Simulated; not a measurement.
# How long does PBE0 take for C2H5AlSi?

C2H5AlSi (SMILES C#[Si][AlH][CH3]) has 9 atoms, and is taken here as neutral and with spin multiplicity 1. A geometry optimisation at the PBE0-D4/def2-TZVP level (166 basis functions) needed 2.0 min, on 2 threads of an Arm Neoverse V2.

Neighbour distances at the start include: Al–Si 2.38 Å, Si–C 1.70 Å, Al–C 2.00 Å, Al–H 1.58 Å. Geometry optimisation, run with an electronic-structure code. Settings: def2-TZVP (166 functions). PBE0-D4 took 2.0 min on 2 threads of an Arm Neoverse V2. Result: energy −610.79263 hartree, dipole 0.51 D.

Neighbour distances at the start include: Al–Si 1.91 Å, Si–C 1.65 Å, Al–C 1.95 Å, Al–H 1.59 Å. Geometry optimisation, run with an electronic-structure code. Settings: def2-SVP (89 functions). PBE-D4 took 38 s on 2 threads of an Intel Xeon Platinum 8175M (Skylake). Result: energy −610.46105 hartree, dipole 1.18 D.

The PBE0-D4/def2-TZVP run was launched with `dft run in.yaml --threads 2 --pin off --events-out ev --progress --plain --max-ram 4352MiB`.

Times are wall-clock times, each measured once on a shared host, where other jobs can slow it. The times of the program are those of a development build of December 2026. Unless noted, its times include a search for a lower state from other starts. Results belong to these settings; their convergence is not shown here.
